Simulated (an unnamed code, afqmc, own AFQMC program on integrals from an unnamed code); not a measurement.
The cost of calculations on CH4S

CH4S has 6 atoms, and is taken here as neutral and with spin multiplicity 3, which need not be its ground state. A run at the AFQMC/HF/cc-pVTZ level (120 basis functions) finished in afqmc, on one NVIDIA H100 GPU and 2 threads of an AMD EPYC 7R13 (Zen 3), building on an earlier run.

Neighbour distances: C–H 1.09 Å. No bond of normal length joins CH4 and S, which come within 2.10 Å. The geometry need not be a minimum. Single points, run with the unnamed code.

Method         Basis                       Energy (hartree)  Correlation energy (hartree)  Dipole (D)  Wall time  Hardware                                           Notes
PBE            cc-pVDZ (52 functions)      −438.37208        –                             –           11 s       1 thread, Arm Neoverse V2                          unrestricted
revPBE         cc-pVDZ (52 functions)      −438.52811        –                             –           9.5 s      1 thread, Arm Neoverse V2                          unrestricted
r²SCAN         cc-pVDZ (52 functions)      −438.55599        –                             0.71        38 s       1 thread, Arm Neoverse V2                          unrestricted; also forces
HF             cc-pVDZ (52 functions)      −437.68249        –                             –           1.2 s      1 thread, Arm Neoverse V2                          unrestricted
B3LYP          cc-pVDZ (52 functions)      −438.63660        –                             –           43 s       1 thread, Arm Neoverse V2                          unrestricted
PBE0           cc-pVDZ (52 functions)      −438.42115        –                             0.57        31 s       1 thread, Arm Neoverse V2                          unrestricted; also forces
ωB97M-V        cc-pVDZ (52 functions)      −438.55024        –                             0.45        1.8 min    1 thread, Arm Neoverse V2                          unrestricted; also forces
B2PLYP         cc-pVDZ (52 functions)      −438.42421        –                             –           93 s       1 thread, Arm Neoverse V2                          6 frozen orbitals; unrestricted
MP2            cc-pVDZ (52 functions)      −437.94139        −0.25890                      –           1.4 s      1 thread, Arm Neoverse V2                          no frozen orbitals; unrestricted
RPA@PBE        cc-pVDZ (52 functions)      −438.13148        −0.46516                      –           20 s       1 thread, Arm Neoverse V2                          6 frozen orbitals; unrestricted
MRCISD+Q(4,4)  cc-pVDZ (52 functions)      −437.97851        –                             –           6.5 s      1 thread, Arm Neoverse V2                          frozen core; restricted open-shell
CCSD(T)        cc-pVDZ (52 functions)      −437.97938        −0.29689                      –           12 s       1 thread, Arm Neoverse V2                          6 frozen orbitals; unrestricted; also forces
CCSD(T)        def2-QZVPP (247 functions)  −438.11393        −0.39727                      –           34 s       1 × NVIDIA H100 + 1 thread, AMD EPYC 7R13 (Zen 3)  6 frozen orbitals; unrestricted
BCCD(T)        cc-pVDZ (52 functions)      −437.97937        −0.29688                      –           6.0 s      1 thread, Arm Neoverse V2                          6 frozen orbitals; unrestricted
CCSDT(Q)       cc-pVDZ (52 functions)      −437.98035        −0.29787                      –           56 s       1 thread, Arm Neoverse V2                          6 frozen orbitals; unrestricted

No ratio to PBE/cc-pVDZ is drawn for the higher levels, because of different hardware or settings or searches for a lower state. CCSDT(Q)/cc-pVDZ lies 0.97 millihartree below CCSD(T)/cc-pVDZ.

The geometry is the same as above. Single point, computed with afqmc (an in-house AFQMC program). Settings: cc-pVTZ (120 functions); unrestricted; 14 correlated electrons; integrals made beforehand. AFQMC/HF (phaseless, with the HF trial state; statistical error 1.09 millihartree) result: energy −438.08564 hartree.

The AFQMC/HF/cc-pVTZ run was launched with:
    afqmc ham --method phaseless --trial hf --walkers 600 --populations 10 --least-time 40 --time-step 0.005 --steps-per-block 20 --equilibration-blocks 112 --max-blocks 4000 --target-error 0.0011 --factor-cut 1e-05 --start spin_pure --seed 8272 --taylor-order 6

Times are wall-clock times, each measured once on a shared host, where other jobs can slow it. Other jobs may have used the GPU too. The unnamed code was a development build of December 2026, and later builds may differ in speed. Unless noted, its times include a search for a lower state from other starts. The results hold for the settings shown, and need not be converged.
